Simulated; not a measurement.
How long does CCSD(T) take for HfSi9H12Cl4?

HfSi9H12Cl4 has 26 atoms, and is taken here as neutral and with spin multiplicity 1. A run at the CCSD(T)/def2-SVP level (261 basis functions) finished in 9.7 s, on one NVIDIA H100 GPU and 11 threads of an AMD EPYC 7R13 (Zen 3). Every run below took under ten seconds.

Neighbour distances include: Hf–Cl 2.33 to 2.91 Å, Hf–Si 2.71 Å, Si–Cl 2.17 Å, Si–Si 2.34 to 2.36 Å. Single points, computed with an electronic-structure code. Settings: core potential. Each one ran with one NVIDIA H100 GPU and 11 threads of an AMD EPYC 7R13 (Zen 3).

Method     Basis                     Energy (hartree)  Dipole (D)  Wall time  Notes
LDA        def2-TZVPP                −4485.50051       3.42        3.8 s      also forces
PBE-D4     def2-TZVPP                −4499.98795       3.23        4.0 s      also forces
B97M-V     def2-TZVPP                −4500.90343       3.12        6.0 s      also forces
r²SCAN-D4  def2-TZVPP                −4501.70276       3.48        4.7 s      also forces
B3LYP-D4   def2-TZVPP                −4502.32683       3.46        4.7 s      also forces
PBE0-D4    def2-TZVPP                −4500.35773       3.52        4.8 s      also forces
ωB97M-V    def2-TZVPP                −4501.62931       3.34        7.5 s      also forces
B2PLYP     def2-TZVPP                −4500.26950       –           5.8 s
MP2        def2-TZVPP                −4495.52323       –           4.5 s
CCSD(T)    def2-SVP (261 functions)  −4493.66510       –           9.7 s

No ratio to PBE-D4/def2-TZVPP is drawn for the higher levels, because of different settings or a GPU on a shared host.

Each time is the wall time of a single run on a host shared with other jobs, which makes it rough. Other jobs may have used the GPU too. The program was a development build of December 2026, and later builds may differ in speed. Unless noted, its times include a search for a lower state from other starts. The results hold for the settings shown, and need not be converged.
